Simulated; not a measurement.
# The cost of calculations on C2Al2Cl4N2S2

C2Al2Cl4N2S2 has 12 atoms, and is taken here as neutral and with spin multiplicity 1. A run at the MP2/def2-SVP level (200 basis functions) took 6.5 s, on 4 threads of an Arm Neoverse V2, building on an earlier run. Every run below took under a minute.

Neighbour distances include: Al–Cl 2.09 Å, Al–Al 2.88 Å, C–S 1.55 Å, Al–N 1.94 Å. Single points, run with an electronic-structure code. Each one ran with 4 threads of an Arm Neoverse V2.

| Method | Basis | Energy (hartree) | Correlation energy (hartree) | HOMO–LUMO gap (eV) | Wall time | Notes |
| --- | --- | --- | --- | --- | --- | --- |
| LDA | def2-TZVP (420 functions) | −3296.07503 | – | 3.88 | 6.5 s | no search from other starts; started from an earlier run |
| PBE-D4 | def2-TZVP (420 functions) | −3306.83403 | – | 3.95 | 11 s | no search from other starts; started from an earlier run |
| r²SCAN | 6-31G (140 functions) | −3307.51479 | – | – | 4.0 s | no search from other starts |
| HF | STO-3G (92 functions) | −3265.55695 | – | 12.41 | 0.95 s | no search from other starts |
| PBE0-D4 | def2-TZVP (420 functions) | −3307.07987 | – | 5.97 | 30 s | no search from other starts; started from an earlier run |
| r²SCAN0-D4 | def2-TZVP (420 functions) | −3308.01595 | – | 6.27 | 42 s | no search from other starts; started from an earlier run |
| B2PLYP | def2-SVP (200 functions) | −3305.82332 | – | – | 19 s | 44 frozen orbitals; also forces |
| MP2 | def2-SVP (200 functions) | −3302.33077 | −1.45847 | – | 6.5 s | 44 frozen orbitals; no search from other starts; started from an earlier run |

No ratio to PBE-D4/def2-TZVP is drawn for the higher levels, because of different settings or a start from an earlier run.

The MP2/def2-SVP run was launched with `dft run in.yaml --threads 4 --pin off --events-out ev --progress --plain --max-ram 6963MiB`.

Each time is the wall time of a single run on a shared host, where other jobs can slow it. The program was a development build of December 2026, and later builds may differ in speed. Unless noted, its times include a search for a lower state from other starts. The results hold for the settings shown, and need not be converged.
